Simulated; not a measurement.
# What PBE and CCSD(T) cost for CH3BSi

CH3BSi (SMILES B#C[SiH3]) has 6 atoms, and is taken here as neutral and with spin multiplicity 1. A run at the CCSD(T)/def2-TZVPP level (146 basis functions) finished in 36 s, on 2 threads of an Arm Neoverse V2.

Neighbour distances: Si–C 1.83 Å, B–C 1.38 Å, Si–H 1.48 to 1.50 Å. Single points, computed with an electronic-structure code. Settings: def2-TZVPP (146 functions). Each one ran with 2 threads of an Arm Neoverse V2.

| Method | Energy (hartree) | Correlation energy (hartree) | HOMO–LUMO gap (eV) | Wall time | Notes |
| --- | --- | --- | --- | --- | --- |
| PBE-D4 | −353.79628 | – | – | 2.9 s |  |
| r²SCAN-D4 | −353.96546 | – | – | 4.8 s |  |
| B3LYP-D4 | −354.07176 | – | – | 2.8 s |  |
| PBE0-D4 | −353.82129 | – | 2.01 | 2.5 s |  |
| ωB97M-V | −353.97608 | – | – | 16 s |  |
| CCSD(T) | −353.45179 | −0.44525 | – | 36 s | 7 frozen orbitals |

With matching settings and hardware, r²SCAN-D4 took about 1.7 times as long as PBE-D4, ωB97M-V about 5.4 times and CCSD(T) about 12 times. The T1 diagnostic reaches 0.075, so coupled cluster is less dependable here than usual.

The CCSD(T) run was launched with `dft run in.yaml --threads 2 --pin off --events-out ev --progress --plain --max-ram 4352MiB`.

Times are wall-clock times, each measured once on a shared host, where other jobs can slow it. The times of the program are those of a development build of December 2026. Unless noted, its times include a search for a lower state from other starts. The results hold for the settings shown, and need not be converged.
